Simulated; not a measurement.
# How long does r²SCAN take for Ga4Sb3N?

The system is a crystal of composition Ga4Sb3N. A run at the r²SCAN level (8 atoms, 6×4×4 k mesh) finished in 24 s, on 4 threads of an Arm Neoverse V1.

Cell: 8 atoms, space group Amm2, edges of 4.061, 7.051 and 7.051 Å, angles of 71.3°, 90° and 90°, 23.91 Å³ per atom. Single points with forces, stress and bands on a path, computed with an electronic-structure code. Settings: a 6×4×4 k mesh; no spin polarisation. Each one ran with 4 threads of an Arm Neoverse V1.

| Method | Basis | Gap (eV) | Pressure (GPa) | Largest force (eV/Å) | Wall time | Notes |
| --- | --- | --- | --- | --- | --- | --- |
| PBE | PAW, 420 eV | none | 2.3 | 0.220 | 33 s | also fields on a grid |
| r²SCAN | PAW, 500 eV | none | 0.0 | 0.004 | 24 s |  |

No ratio is drawn from the two times, since the runs differ in settings.

Starting cell: 8 atoms, space group Amm2, edges of 4.081, 7.168 and 7.168 Å, angles of 71°, 90° and 90°, 24.79 Å³ per atom. Relaxation of cell and atoms, computed with an electronic-structure code. Settings: plane waves to 500 eV with PAW; a 6×4×4 k mesh; no spin polarisation. r²SCAN took 2.4 min on 4 threads of an Arm Neoverse V1. Result: relaxed volume 23.91 Å³/atom, no gap.

The r²SCAN (single point) run was launched with `dft run input.yaml --threads 4 --pin off --max-ram 6451MiB --backend cpu --events-out ev --progress --plain --runs-dir out`.

Times are wall-clock times, each measured once on a host shared with other jobs, which makes it rough. The program was a development build of December 2026, and later builds may differ in speed. Results belong to these settings; their convergence is not shown here.
